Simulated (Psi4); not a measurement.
# The cost of calculations on Si2H3Cl

Si2H3Cl has 6 atoms, and is taken here with a charge of −1 and with spin multiplicity 2. A run at the B2PLYP/6-311+G** level (108 basis functions) needed 41 s in Psi4, on 1 thread of an AMD EPYC 7R43 (Zen 3).

Neighbour distances: Si–Cl 2.08 Å, Si–Si 2.28 Å, Si–H 1.46 to 1.47 Å. Single points, computed with Psi4 1.11. Settings: 6-311+G** (108 functions); unrestricted. Each run used 1 thread of an AMD EPYC 7R43 (Zen 3).
- ωB97M-V: 3.3 min; energy −1040.96689 hartree
- ωB97X: 55 s; energy −1041.02593 hartree
- B2PLYP (15 frozen orbitals; density fitting for correlation): 41 s; energy −1040.62828 hartree

No ratio to ωB97M-V is drawn for B2PLYP, since the runs differ in settings.

The B2PLYP run was launched with `python run.py`.

Times are wall-clock times, each measured once on a shared host, where other jobs can slow it. Results belong to these settings; their convergence is not shown here.
